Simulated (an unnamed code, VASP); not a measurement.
# How long does r²SCAN take for Cs2RbCl3?

The system is a crystal of composition Cs2RbCl3. A relaxation of cell and atoms at the r²SCAN+rVV10 level (6 atoms, 6×6×2 k mesh) took 88 min in VASP, with 1 MPI rank on an AMD EPYC (Zen 5).

Starting cell: 6 atoms, space group P-3m1, edges of 4.784, 4.784 and 11.790 Å, angles of 90°, 90° and 120°, 38.95 Å³ per atom. Relaxation of cell and atoms, computed with VASP 6.6.1. Settings: plane waves to 550 eV with PAW (Cl, Cs_sv, Rb_sv); a 6×6×2 k mesh; no spin polarisation. r²SCAN+rVV10 took 88 min with 1 MPI rank on an AMD EPYC (Zen 5). Result: relaxed volume 39.37 Å³/atom, gap 5.45 eV.

The time of r²SCAN+rVV10 includes a first relaxation with PBE, which took 6.2 min.

Starting cell: 6 atoms, space group P-3m1, edges of 4.866, 4.866 and 12.073 Å, angles of 90°, 90° and 120°, 41.25 Å³ per atom. Relaxation of cell and atoms, computed with the unnamed code. Settings: plane waves to 420 eV with PAW; a 6×6×2 k mesh; no spin polarisation. PBEsol result: relaxed volume 38.95 Å³/atom, gap 4.91 eV.

Each step of the r²SCAN+rVV10 run was launched with `mpirun -np 1 vasp_std > vasp.out`.

Each time is the wall time of a single run on a shared host, where other jobs can slow it. Gaps are read on the k mesh, which can miss the band edges. The results hold for the settings shown, and need not be converged.
